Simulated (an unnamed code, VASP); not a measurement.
# Li2CdSnSe4: results and run times by method

The system is a crystal of composition Li2CdSnSe4. A run at the r²SCAN level (8 atoms, 6×6×6 k mesh) finished in 55 s in the unnamed code, on 2 threads of an Arm Neoverse V1.

Cell: 8 atoms, space group I-42m, edges of 7.276 Å, angles of 131.9°, 131.9° and 70.4°, 26.13 Å³ per atom. Single points with forces, stress and bands on a path, computed with the unnamed code. Settings: a 6×6×6 k mesh; no spin polarisation. Each one ran with 2 threads of an Arm Neoverse V1.
- PBE (plane waves to 420 eV with PAW): 26 s; gap 1.27 eV, pressure 1.3 GPa, largest force 0.232 eV/Å
- r²SCAN (plane waves to 500 eV with PAW): 55 s; gap 1.69 eV, pressure 0.0 GPa, largest force 0.002 eV/Å

No cost ratio is given, since the runs differ in settings.

Starting cell: 8 atoms, space group I-42m, edges of 7.213 Å, angles of 131.8°, 131.8° and 70.5°, 25.54 Å³ per atom. Relaxation of cell and atoms, run with VASP 6.6.1. Settings: plane waves to 830 eV with PAW (Cd, Li_sv, Se, Sn_d); a 6×6×6 k mesh; no spin polarisation. r²SCAN+rVV10 result: relaxed volume 25.68 Å³/atom, gap 1.68 eV.

r²SCAN+rVV10 includes a first relaxation with PBE.

The r²SCAN run was launched with `dft run input.yaml --threads 2 --pin off --max-ram 3686MiB --backend cpu --events-out ev --progress --plain --runs-dir out`.

Times are wall-clock times, each measured once on a host shared with other jobs, which makes it rough. The times of the unnamed code are those of a development build of December 2026. Gaps are read on the k mesh, which can miss the band edges. Results belong to these settings; their convergence is not shown here.
